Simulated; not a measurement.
# The cost of calculations on C4H6GeS2

C4H6GeS2 (SMILES Sc1ccs[c]1[GeH3]) has 13 atoms, and is taken here as neutral and with spin multiplicity 1. A run at the CCSD(T)/def2-SVP level (154 basis functions) finished in 44 s, on 4 threads of an Arm Neoverse V1. Every run below took under a minute.

Neighbour distances include: Ge–C 1.94 Å, C–S 1.72 to 1.77 Å, C–C 1.37 to 1.43 Å, Ge–H 1.54 Å. Single points, run with an electronic-structure code. Each run used 4 threads of an Arm Neoverse V1.

| Method | Basis | Energy (hartree) | Correlation energy (hartree) | Wall time | Notes |
| --- | --- | --- | --- | --- | --- |
| MP2 | def2-TZVPP (340 functions) | −3026.69628 | −1.25132 | 14 s | 23 frozen orbitals |
| CCSD(T) | def2-SVP (154 functions) | −3025.84771 | −1.11561 | 44 s | 23 frozen orbitals |

No cost ratio is given, since the runs differ in settings.

Another geometry was used too. Neighbour distances include: Ge–C 1.93 Å, C–S 1.72 to 1.76 Å, C–C 1.36 to 1.41 Å, Ge–H 1.49 Å. Single point, run with an electronic-structure code. Settings: def2-SVP (154 functions); no search from other starts. r²SCAN-D4 took 2.8 s on 4 threads of an Arm Neoverse V1. Result: energy −3028.63059 hartree.

The CCSD(T)/def2-SVP run was launched with `dft run input.yaml --threads 4 --pin off --max-ram 7830MiB --events-out events.jsonl --progress --plain --runs-dir runs`.

Times are wall-clock times, each measured once on a shared host, where other jobs can slow it. The times of the program are those of a development build of December 2026. Unless noted, its times include a search for a lower state from other starts. The results hold for the settings shown, and need not be converged.
